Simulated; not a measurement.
# Timings for CH6GeN2O: PBE, CCSD(T) and more

CH6GeN2O (SMILES N=[C](O)[GeH2][NH2]) has 11 atoms, and is taken here as neutral and with spin multiplicity 1. A run at the CCSD(T)/def2-TZVPP level (256 basis functions) needed 3.8 min, on 4 threads of an Arm Neoverse V2.

Neighbour distances include: Ge–N 1.83 Å, Ge–C 1.99 Å, C–O 1.35 Å, C–N 1.26 Å. Single points, computed with an electronic-structure code. Each one ran with 4 threads of an Arm Neoverse V2.

| Method | Basis | Energy (hartree) | Correlation energy (hartree) | HOMO–LUMO gap (eV) | Dipole (D) | Wall time | Notes |
| --- | --- | --- | --- | --- | --- | --- | --- |
| PBE-D4 | def2-TZVPP (256 functions) | −2302.97850 | – | 4.51 | 0.76 | 2.1 s | also forces |
| r²SCAN-D4 | def2-TZVPP (256 functions) | −2303.41927 | – | 5.00 | 0.76 | 3.9 s | also forces |
| B3LYP-D4 | def2-TZVPP (256 functions) | −2303.60926 | – | 6.39 | 0.72 | 3.9 s | also forces |
| PBE0-D4 | def2-TZVPP (256 functions) | −2303.03605 | – | 6.86 | – | 2.6 s |  |
| ωB97X-V | def2-TZVPP (256 functions) | −2303.28364 | – | 11.40 | – | 7.0 s |  |
| B2PLYP | def2-TZVPP (256 functions) | −2303.00965 | – | – | – | 5.5 s | 13 frozen orbitals |
| MP2 | def2-QZVPP (497 functions) | −2302.03632 | −1.39692 | – | – | 23 s | 13 frozen orbitals |
| CCSD(T) | def2-TZVPP (256 functions) | −2301.72759 | −1.14069 | – | – | 3.8 min | 13 frozen orbitals |

At the same numerical settings on the same kind of machine, r²SCAN-D4/def2-TZVPP took about 1.8 times as long as PBE-D4/def2-TZVPP, and B3LYP-D4/def2-TZVPP about 1.8 times. No ratio to PBE-D4/def2-TZVPP is drawn for the other higher levels, since the runs differ in settings.

The CCSD(T)/def2-TZVPP run was launched with `dft run in.yaml --threads 4 --pin off --events-out ev --progress --plain --max-ram 10444MiB`.

Times are wall-clock times, each measured once on a host shared with other jobs, which makes it rough. The program was a development build of December 2026, and later builds may differ in speed. Unless noted, its times include a search for a lower state from other starts. The results hold for the settings shown, and need not be converged.
